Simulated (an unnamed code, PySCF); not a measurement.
# What PBE and CCSD(T) cost for C4H3N

C4H3N (SMILES C#CCC#N) has 8 atoms, and is taken here as neutral and with spin multiplicity 1. A run at the CCSD(T)/cc-pVDZ level (85 basis functions) took 20 s in the unnamed code, on 1 thread of an Arm Neoverse V2.

Neighbour distances: C–N 1.15 Å, C–C 1.20 to 1.46 Å, C–H 1.06 to 1.10 Å. Single points, run with the unnamed code. Settings: cc-pVDZ (85 functions). Hardware for each run: 1 thread of an Arm Neoverse V2.

| Method | Energy (hartree) | Correlation energy (hartree) | HOMO–LUMO gap (eV) | Wall time | Notes |
| --- | --- | --- | --- | --- | --- |
| PBE | −208.62806 | – | 6.42 | 4.8 s |  |
| revPBE | −208.84264 | – | 6.45 | 4.8 s |  |
| r²SCAN | −208.76883 | – | 6.93 | 11 s |  |
| HF | −207.60461 | – | 15.44 | 2.1 s |  |
| B3LYP | −208.89529 | – | 8.26 | 6.0 s |  |
| HSE06 | −208.63038 | – | 7.97 | 6.9 s |  |
| PBE0 | −208.64164 | – | 8.77 | 6.3 s |  |
| B2PLYP | −208.68400 | – | – | 8.7 s | 5 frozen orbitals |
| MP2 | −208.26351 | −0.65889 | – | 2.6 s | 5 frozen orbitals |
| RPA@PBE | −208.58190 | −1.01222 | – | 9.9 s | 5 frozen orbitals |
| CCSD(T) | −208.31905 | −0.71444 | – | 20 s | 5 frozen orbitals |

At the same numerical settings on the same kind of machine, B2PLYP took about 1.8 times as long as PBE, MP2 about 0.55 times and RPA@PBE about 2.1 times. A ratio under one can come from fewer iterations or a quieter host. No ratio to PBE is drawn for r²SCAN or CCSD(T), since the runs differ in settings. MP2 gives 92 % of the correlation energy of CCSD(T).

The geometry is the same as above. Single points, run with PySCF 2.14.0. Each run used 1 thread of an Intel Xeon at 2.5 GHz (Skylake/Cascade Lake).

| Method | Basis | Energy (hartree) | Correlation energy (hartree) | HOMO–LUMO gap (eV) | Dipole (D) | Notes |
| --- | --- | --- | --- | --- | --- | --- |
| r²SCAN | 3-21G (51 functions) | −207.60955 | – | 7.20 | 3.42 | also forces |
| HF | def2-SVP (85 functions) | −207.42861 | – | 15.48 | 3.84 | also forces |
| PBE0 | def2-SVP (85 functions) | −208.47287 | – | 8.78 | 3.55 | also forces |
| CCSD(T) | 6-31G** (85 functions) | −208.30809 | −0.71643 | – | – | 5 frozen orbitals |

The CCSD(T)/cc-pVDZ run was launched with `dft run input.yaml --threads 1 --pin off --max-ram 2610MiB --events-out events.jsonl --progress --plain --runs-dir runs`.

Each time is the wall time of a single run on a shared host, where other jobs can slow it. The unnamed code was a development build of December 2026, and later builds may differ in speed. Unless noted, its times include a search for a lower state from other starts. The results hold for the settings shown, and need not be converged.
